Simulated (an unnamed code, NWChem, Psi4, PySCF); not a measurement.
# AlH3Cl at 19 levels of theory: results, times and hardware

AlH3Cl (SMILES [AlH3-][Cl]) has 5 atoms, and is taken here with a charge of −1 and with spin multiplicity 1.

Neighbour distances: Al–Cl 2.10 Å, Al–H 1.61 Å. Single points, run with the unnamed code. Settings: STO-3G (21 functions). Hardware for each run: 1 thread of an Intel Xeon 6975P-C (Granite Rapids).

| Method | Energy (hartree) | Correlation energy (hartree) | Wall time | Notes |
| --- | --- | --- | --- | --- |
| BLYP | −696.39043 | – | 0.87 s |  |
| PBE | −696.11613 | – | 0.83 s |  |
| r²SCAN | −696.45089 | – | 1.4 s |  |
| HF | −695.30960 | – | 0.12 s |  |
| HSE06 | −696.21948 | – | 0.78 s |  |
| PBE0 | −696.23364 | – | 0.97 s |  |
| ωB97M-V | −696.54268 | – | 6.6 s |  |
| B2PLYP | −696.17025 | – | 0.89 s | 10 frozen orbitals |
| MP2 | −695.34591 | −0.03632 | 0.12 s | 10 frozen orbitals |
| RPA@PBE | −695.39167 | −0.09408 | 0.89 s | 10 frozen orbitals |
| CCSD(T) | −695.36203 | −0.05243 | 0.20 s | 10 frozen orbitals |
| CCSDT | −695.36215 | −0.05255 | 0.18 s | 10 frozen orbitals |
| CCSDT(Q) | −695.36213 | −0.05253 | 0.20 s | 10 frozen orbitals |
| CCSDTQ | −695.36212 | −0.05252 | 1.8 s | 10 frozen orbitals |
| full CI | −695.36212 | – | 0.50 s | 10 frozen orbitals |

On like hardware and at like settings, ωB97M-V took about 4.9 times as long as r²SCAN. No ratio to r²SCAN is drawn for the other higher levels, because of different settings or a very short run.

Another geometry was used too. Neighbour distances: Al–Cl 2.26 Å, Al–H 1.63 Å. Single point, computed with PySCF 2.14.0. Settings: 6-31++G** (62 functions); density fitting with def2-universal-jkfit. G₀W₀@APF on 1 thread of an Intel Xeon at 2.5 GHz (Skylake/Cascade Lake). Result: HOMO–LUMO gap 9.73 eV.

The GW gap is that between quasiparticle levels.

Neighbour distances: Al–Cl 2.10 Å, Al–H 1.61 Å. Single points, computed with Psi4 1.11.

| Method | Basis | Energy (hartree) | Correlation energy (hartree) | HOMO–LUMO gap (eV) | Hardware | Notes |
| --- | --- | --- | --- | --- | --- | --- |
| PBE | cc-pVDZ (51 functions) | −704.18434 | – | 5.97 | 1 thread, Intel Xeon Platinum 8581C (Emerald Rapids) | also forces |
| r²SCAN | aug-cc-pVDZ (81 functions) | −704.47822 | – | 4.85 | 1 thread, Intel Xeon 6975P-C (Granite Rapids) |  |
| PBE0 | aug-cc-pVDZ (81 functions) | −704.26750 | – | 5.59 | 1 thread, Intel Xeon 6975P-C (Granite Rapids) |  |
| MP3 | cc-pCVDZ (69 functions) | −705.16452 | −0.25944 | – | 1 thread, Intel Xeon Platinum 8581C (Emerald Rapids) | 10 frozen orbitals; sfX2C; density fitting; density fitting for correlation |
| CCSD(T) | cc-pVDZ (51 functions) | −703.51569 | −0.26452 | – | 1 thread, Intel Xeon Platinum 8581C (Emerald Rapids) | 10 frozen orbitals |

The geometry is the same as just above. Single points, computed with NWChem 7.3.0. Each one ran with 1 thread of an Intel Xeon Platinum 8488C (Sapphire Rapids).

| Method | Basis | Energy (hartree) | Correlation energy (hartree) | HOMO–LUMO gap (eV) | Notes |
| --- | --- | --- | --- | --- | --- |
| PBE | cc-pVDZ (51 functions) | −704.18434 | – | 5.97 | also forces |
| TPSS | 6-31G* (42 functions) | −704.54245 | – | – | also forces |
| B3LYP | 6-31G* (42 functions) | −704.53538 | – | 7.37 | also forces |
| CCSD(T) | cc-pVDZ (51 functions) | −703.51569 | −0.26452 | – | 10 frozen orbitals |

The CCSD(T)/cc-pVDZ (Psi4) run was launched with `psi4 --qcschema input.json -n 1 --memory 1600MB`.

Times are wall-clock times, each measured once on a shared host, where other jobs can slow it. The times of the unnamed code are those of a development build of December 2026. Unless noted, its times include a search for a lower state from other starts. The results hold for the settings shown, and need not be converged.
